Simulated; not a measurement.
# The cost of calculations on C5H6O3Si

C5H6O3Si (SMILES O=C1CC=C1C(=O)O[SiH3]) has 15 atoms, and is taken here as neutral and with spin multiplicity 1. A run at the r²SCAN-D4/def2-SVP level (160 basis functions) took 2.3 s, on 4 threads of an Arm Neoverse V2. Every run below took under ten seconds.

Neighbour distances include: Si–O 1.67 Å, C–O 1.19 to 1.33 Å, C–C 1.35 to 1.55 Å, Si–H 1.46 Å. Single points, computed with an electronic-structure code. Each run used 4 threads of an Arm Neoverse V2.
- r²SCAN-D4 (def2-SVP, 160 functions; no search from other starts): 2.3 s; energy −708.63533 hartree
- HF (STO-3G, 55 functions): 0.22 s; energy −697.58524 hartree

No ratio is drawn from the two times, since the runs differ in settings.

The r²SCAN-D4/def2-SVP run was launched with `dft run input.yaml --threads 4 --pin off --max-ram 7830MiB --events-out events.jsonl --progress --plain --runs-dir runs`.

Times are wall-clock times, each measured once on a host shared with other jobs, which makes it rough. The program was a development build of December 2026, and later builds may differ in speed. Unless noted, its times include a search for a lower state from other starts. The results hold for the settings shown, and need not be converged.
